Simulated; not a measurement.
ZrSiH4O4Cl4: results and run times by method

ZrSiH4O4Cl4 has 14 atoms, and is taken here as neutral and with spin multiplicity 1. A run at the CCSD(T)/def2-TZVPP level finished in 52 s, on one NVIDIA H100 GPU and 4 threads of an AMD EPYC 7R13 (Zen 3).

Neighbour distances: Zr–Cl 2.33 to 2.37 Å, Zr–O 2.30 Å, Si–O 1.63 to 1.71 Å, O–H 0.96 to 0.97 Å. Single points, run with an electronic-structure code. Settings: def2-TZVPP; core potential. Each one ran with one NVIDIA H100 GPU and 4 threads of an AMD EPYC 7R13 (Zen 3).

Method     Energy (hartree)  Dipole (D)  Wall time  Notes
LDA        −2472.10212       3.91        4.2 s      also forces
PBE-D4     −2480.25292       3.98        4.5 s      also forces
B97M-V     −2480.82363       4.15        7.7 s      also forces
r²SCAN-D4  −2481.19452       4.14        5.3 s      also forces
B3LYP-D4   −2481.56555       4.09        6.3 s      also forces
PBE0-D4    −2480.39895       4.14        5.4 s      also forces
ωB97M-V    −2481.17829       4.21        5.7 s      also forces
PBE-QIDH   −2479.88187       –           5.2 s
MP2        −2478.23433       –           4.6 s
CCSD(T)    −2478.38658       –           52 s

No ratio to PBE-D4 is drawn for the higher levels, because of different settings or a GPU on a shared host.

Times are wall-clock times, each measured once on a host shared with other jobs, which makes it rough. Other jobs may have used the GPU too. The times of the program are those of a development build of December 2026. Unless noted, its times include a search for a lower state from other starts. The results hold for the settings shown, and need not be converged.
